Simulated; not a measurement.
The cost of calculations on CH7LiN2Si

CH7LiN2Si (SMILES [Li][N]([SiH3])CN) has 12 atoms, and is taken here as neutral and with spin multiplicity 1. A run at the r²SCAN-D4/def2-SVP level (104 basis functions) took 2.2 s, on 2 threads of an Arm Neoverse V1.

Neighbour distances include: Si–N 1.70 Å, C–N 1.44 to 1.45 Å, Li–N 1.77 Å, Si–H 1.48 Å. Single points, run with an electronic-structure code. Each one ran with 2 threads of an Arm Neoverse V1.

Method     Basis                     Energy (hartree)  Wall time  Notes
r²SCAN-D4  def2-SVP (104 functions)  −448.51474        2.2 s      no search from other starts
HF         STO-3G (36 functions)     −441.89918        0.16 s

No cost ratio is given, since the runs differ in settings.

The r²SCAN-D4/def2-SVP run was launched with:
    dft run input.yaml --threads 2 --pin off --max-ram 4350MiB --events-out events.jsonl --progress --plain --runs-dir runs

Each time is the wall time of a single run on a host shared with other jobs, which makes it rough. The program was a development build of December 2026, and later builds may differ in speed. Unless noted, its times include a search for a lower state from other starts. Results belong to these settings; their convergence is not shown here.
